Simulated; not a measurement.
Cd32S31: results and run times by method

The system is a supercell of composition Cd32S31. A run at the HSE06 level (63 atoms, 1×1×1 shifted k mesh) took 33 s, on one NVIDIA GB200 GPU and 8 threads of an Arm Neoverse V2.

Cell: 63 atoms, edges of 11.649 Å, angles of 90°, 25.09 Å³ per atom. Single point with forces, populations and analysis of states, computed with an electronic-structure code. Settings: plane waves to 420 eV with PAW; a 1×1×1 shifted k mesh; no spin polarisation; symmetry off. HSE06 took 33 s on one NVIDIA GB200 GPU and 8 threads of an Arm Neoverse V2. Result: gap 2.83 eV, largest force 0.039 eV/Å.

Starting cell: 63 atoms, edges of 11.649 Å, angles of 90°, 25.09 Å³ per atom. Its atoms' positions may differ from those above. Relaxation of the atoms, computed with an electronic-structure code. Further output: populations. Settings: plane waves to 420 eV with PAW; a 1×1×1 shifted k mesh; no spin polarisation; symmetry off. PBEsol took 4.7 s on one NVIDIA GB200 GPU and 8 threads of an Arm Neoverse V2. Result: gap 1.87 eV.

The HSE06 run was launched with:
    dft run in.yaml --threads 8 --pin off --max-ram 118750MiB --runs-dir r --events-out ev --progress --plain --backend cuda --devices 0, --max-vram 170GiB

Times are wall-clock times, each measured once on a host shared with other jobs, which makes it rough. Other jobs may have used the GPU too. The times of the program are those of a development build of December 2026. Gaps lie between the cell's highest filled and lowest empty level on the k mesh. The results hold for the settings shown, and need not be converged.
